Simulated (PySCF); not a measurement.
# Timings for C5H10O2Si: PBE and PBE0

C5H10O2Si (SMILES CC(=O)C=C(C)O[SiH3]) has 18 atoms, and is taken here as neutral and with spin multiplicity 1. An NMR calculation at the PBE0/pcSseg-1 level (193 basis functions) took 31 s in PySCF, on 1 thread of an Intel Xeon at 2.8 GHz.

Neighbour distances include: Si–O 1.63 Å, C–O 1.21 to 1.32 Å, C–C 1.35 to 1.52 Å, Si–H 1.45 to 1.47 Å. NMR calculation, run with PySCF 2.14.0 (with in-house routines). Settings: pcSseg-1 (193 functions); density fitting; continuum solvent, tetrahydrofuran. PBE0 took 31 s on 1 thread of an Intel Xeon at 2.8 GHz. Result: mean C shielding 78.8 ppm, mean H shielding 28.28 ppm, HOMO–LUMO gap 5.87 eV.

Another geometry was used too. Neighbour distances include: Si–O 1.67 Å, C–O 1.23 to 1.30 Å, C–C 1.36 to 1.51 Å, Si–H 1.45 to 1.48 Å. NMR calculation, run with PySCF 2.14.0 (with in-house routines). Settings: pcSseg-1 (193 functions); density fitting; continuum solvent, chloroform. PBE took 17 s on 1 thread of an AMD EPYC 9R45 (Zen 5). Result: mean C shielding 73.5 ppm, mean H shielding 28.18 ppm, HOMO–LUMO gap 3.65 eV.

Times are wall-clock times, each measured once on a host shared with other jobs, which makes it rough. The results hold for the settings shown, and need not be converged.
